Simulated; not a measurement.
# The cost of calculations on BH3TeO

BH3TeO (SMILES OB[TeH]) has 6 atoms, and is taken here as neutral and with spin multiplicity 1. A run at the CCSD(T)/def2-TZVPP level (154 basis functions) needed 67 s, on 2 threads of an Intel Xeon at 2.5 GHz.

Neighbour distances include: B–Te 2.17 Å, B–O 1.35 Å, Te–H 1.65 Å, O–H 0.96 Å. Single points, computed with an electronic-structure code. Settings: core potential. Each run used 2 threads of an Intel Xeon at 2.5 GHz.

| Method | Basis | Energy (hartree) | Correlation energy (hartree) | HOMO–LUMO gap (eV) | Dipole (D) | Wall time | Notes |
| --- | --- | --- | --- | --- | --- | --- | --- |
| BLYP-D4 | def2-TZVPP (154 functions) | −369.92671 | – | 4.09 | – | 7.5 s |  |
| revPBE-D4 | def2-TZVPP (154 functions) | −370.02147 | – | 4.23 | – | 8.1 s |  |
| B97M-V | def2-TZVPP (154 functions) | −369.97359 | – | 4.55 | – | 16 s |  |
| r²SCAN-D4 | def2-TZVPP (154 functions) | −370.04822 | – | 4.76 | 1.06 | 12 s | also forces |
| CAM-B3LYP-D4 | def2-TZVPP (154 functions) | −369.95519 | – | 8.17 | – | 9.0 s |  |
| HSE06-D4 | def2-TZVPP (154 functions) | −369.88616 | – | 5.28 | – | 8.0 s |  |
| PBE0-D4 | def2-TZVPP (154 functions) | −369.89339 | – | 6.04 | – | 6.5 s |  |
| PBE-QIDH | def2-TZVPP (154 functions) | −369.71331 | – | – | – | 12 s | 6 frozen orbitals |
| MP2 | def2-QZVPP (286 functions) | −369.39683 | −0.99612 | – | – | 33 s | 6 frozen orbitals |
| RPA@PBE | def2-TZVPP (154 functions) | −369.51413 | −1.15714 | – | – | 8.5 s | 6 frozen orbitals |
| CCSD(T) | def2-TZVPP (154 functions) | −369.22092 | −0.82688 | – | – | 67 s | 6 frozen orbitals |

At the same numerical settings on the same kind of machine, PBE-QIDH/def2-TZVPP took about 0.75 times as long as B97M-V/def2-TZVPP, RPA@PBE/def2-TZVPP about 0.53 times and CCSD(T)/def2-TZVPP about 4.2 times. A ratio under one can come from fewer iterations or a quieter host. No ratio to B97M-V/def2-TZVPP is drawn for MP2/def2-QZVPP, since the runs differ in settings.

The CCSD(T)/def2-TZVPP run was launched with `dft run in.yaml --threads 2 --pin off --events-out ev --progress --plain --max-ram 4352MiB`.

Each time is the wall time of a single run on a shared host, where other jobs can slow it. The program was a development build of December 2026, and later builds may differ in speed. Unless noted, its times include a search for a lower state from other starts. Results belong to these settings; their convergence is not shown here.
